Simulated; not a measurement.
# C4H7: results and run times by method

C4H7 (SMILES [CH]1CCC1) has 11 atoms, and is taken here as neutral and with spin multiplicity 4, which need not be its ground state. A run at the CCSD(T)/def2-SVP level (91 basis functions) needed 3.6 min, on 1 thread of an Arm Neoverse V2. Every run below took under five minutes.

Neighbour distances: C–C 1.49 to 1.55 Å, C–H 1.08 to 1.10 Å. Single points, computed with an electronic-structure code. Settings: unrestricted. Each run used 1 thread of an Arm Neoverse V2.

| Method | Basis | Energy (hartree) | Correlation energy (hartree) | Wall time | Notes |
| --- | --- | --- | --- | --- | --- |
| PBE | def2-SVP (91 functions) | −155.88538 | – | 55 s |  |
| revPBE | def2-SVP (91 functions) | −156.06029 | – | 54 s |  |
| r²SCAN | def2-SVP (91 functions) | −155.99552 | – | 95 s |  |
| HF | def2-SVP (91 functions) | −154.98612 | – | 17 s |  |
| B3LYP | 6-31G* (74 functions) | −156.18209 | – | 61 s |  |
| PBE0 | def2-SVP (91 functions) | −155.89840 | – | 71 s |  |
| MP2 | def2-SVP (91 functions) | −155.51003 | −0.52390 | 18 s | 4 frozen orbitals |
| CCSD(T) | def2-SVP (91 functions) | −155.59352 | −0.60740 | 3.6 min | 4 frozen orbitals |

No ratio to PBE/def2-SVP is drawn for the higher levels, because of different settings or searches for a lower state. MP2/def2-SVP gives 86 % of the correlation energy of CCSD(T)/def2-SVP. The T1 diagnostic reaches 0.055, so coupled cluster is less dependable here than usual.

The CCSD(T)/def2-SVP run was launched with `dft run molecule.yaml --threads 1 --pin off --max-ram 2610MiB --events-out events.jsonl --progress --plain --runs-dir runs`.

Each time is the wall time of a single run on a host shared with other jobs, which makes it rough. The times of the program are those of a development build of December 2026. Unless noted, its times include a search for a lower state from other starts. The results hold for the settings shown, and need not be converged.
